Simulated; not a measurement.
# How long does CCSD(T) take for C4H6BF3?

C4H6BF3 (SMILES FCC=CCB(F)F) has 14 atoms, and is taken here as neutral and with spin multiplicity 1. A run at the CCSD(T)/def2-SVP level (142 basis functions) took 38 s, on 4 threads of an Arm Neoverse V2. Every run below took under a minute.

Neighbour distances include: C–F 1.39 Å, B–F 1.32 Å, C–C 1.34 to 1.50 Å, B–C 1.57 Å. Single points, computed with an electronic-structure code. Hardware for each run: 4 threads of an Arm Neoverse V2.
- MP2 (def2-TZVPP, 332 functions; 8 frozen orbitals): 7.8 s; energy −479.77363 hartree, correlation energy −1.49117 hartree
- CCSD(T) (def2-SVP, 142 functions; 8 frozen orbitals): 38 s; energy −478.95927 hartree, correlation energy −1.25185 hartree

No cost ratio is given, since the runs differ in settings.

Another geometry was used too. Neighbour distances include: C–F 1.38 Å, B–F 1.31 to 1.32 Å, C–C 1.32 to 1.50 Å, B–C 1.58 Å. Single point, computed with an electronic-structure code. Settings: def2-SVP (142 functions); no search from other starts. r²SCAN-D4 took 1.6 s on 4 threads of an Arm Neoverse V2. Result: energy −479.91345 hartree.

The CCSD(T)/def2-SVP run was launched with `dft run input.yaml --threads 4 --pin off --max-ram 7830MiB --events-out events.jsonl --progress --plain --runs-dir runs`.

Each time is the wall time of a single run on a shared host, where other jobs can slow it. The times of the program are those of a development build of December 2026. Unless noted, its times include a search for a lower state from other starts. The results hold for the settings shown, and need not be converged.
